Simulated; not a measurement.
# CH3B at 13 levels of theory: results, times and hardware

CH3B has 5 atoms, and is taken here with a charge of +1 and with spin multiplicity 4, which need not be its ground state. A run at the CCSD(T)/def2-QZVPP level (204 basis functions) needed 30 s, on 4 threads of an Arm Neoverse V2. Every run below took under five minutes.

Neighbour distances: B–C 1.51 Å, C–H 1.09 Å, B–H 1.19 Å. Single points, computed with an electronic-structure code. Settings: unrestricted.

| Method | Basis | Energy (hartree) | Correlation energy (hartree) | Wall time | Hardware | Notes |
| --- | --- | --- | --- | --- | --- | --- |
| LDA | cc-pVDZ (43 functions) | −63.44986 | – | 2.3 s | 1 thread, AMD EPYC |  |
| PBE | cc-pVDZ (43 functions) | −64.04312 | – | 6.5 s | 1 thread, AMD EPYC |  |
| r²SCAN | def2-QZVPP (204 functions) | −64.13118 | – | 12 s | 1 thread, Arm Neoverse V2 |  |
| HF | cc-pVDZ (43 functions) | −63.74379 | – | 2.3 s | 1 thread, AMD EPYC |  |
| B3LYP | cc-pVDZ (43 functions) | −64.14631 | – | 4.1 s | 1 thread, AMD EPYC |  |
| CAM-B3LYP | cc-pVDZ (43 functions) | −64.08932 | – | 3.4 s | 1 thread, AMD EPYC |  |
| PBE0 | def2-QZVPP (204 functions) | −64.07719 | – | 4.3 s | 1 thread, Arm Neoverse V2 |  |
| B2PLYP | cc-pVDZ (43 functions) | −64.05932 | – | 5.0 s | 1 thread, AMD EPYC | 2 frozen orbitals |
| MP2 | def2-SVP (43 functions) | −63.84571 | −0.15836 | 7.5 s | 1 thread, AMD EPYC | 2 frozen orbitals; also forces |
| RPA@PBE | cc-pVDZ (43 functions) | −64.05879 | −0.33346 | 6.5 s | 1 thread, AMD EPYC | 2 frozen orbitals |
| CCSD | cc-pVDZ (43 functions) | −63.93362 | −0.18983 | 8.0 s | 1 thread, AMD EPYC | 2 frozen orbitals |
| CCSD(T) | cc-pVDZ (43 functions) | −63.93956 | −0.19577 | 15 s | 1 thread, AMD EPYC | 2 frozen orbitals; also forces |
| CCSD(T) | def2-TZVPP (104 functions) | −63.99326 | −0.23106 | 11 s | 1 × NVIDIA H100 + 2 threads, AMD EPYC 7R13 (Zen 3) | 2 frozen orbitals |
| CCSD(T) | def2-QZVPP (204 functions) | −64.00698 | −0.24168 | 30 s | 4 threads, Arm Neoverse V2 | 2 frozen orbitals |
| CCSDT(Q) | cc-pVDZ (43 functions) | −63.94112 | −0.19732 | 64 s | 1 thread, AMD EPYC | 2 frozen orbitals |

No ratio to PBE/cc-pVDZ is drawn for the higher levels, because of different hardware or settings or searches for a lower state. CCSDT(Q)/cc-pVDZ lies 1.56 millihartree below CCSD(T)/cc-pVDZ. A busy host probably lengthened several of these runs.

The CCSD(T)/def2-QZVPP run was launched with `dft run in.yaml --threads 4 --pin off --events-out ev --progress --plain --max-ram 9574MiB`.

Times are wall-clock times, each measured once on a host shared with other jobs, which makes it rough. Other jobs may have used the GPU too. The program was a development build of December 2026, and later builds may differ in speed. Unless noted, its times include a search for a lower state from other starts. Results belong to these settings; their convergence is not shown here.
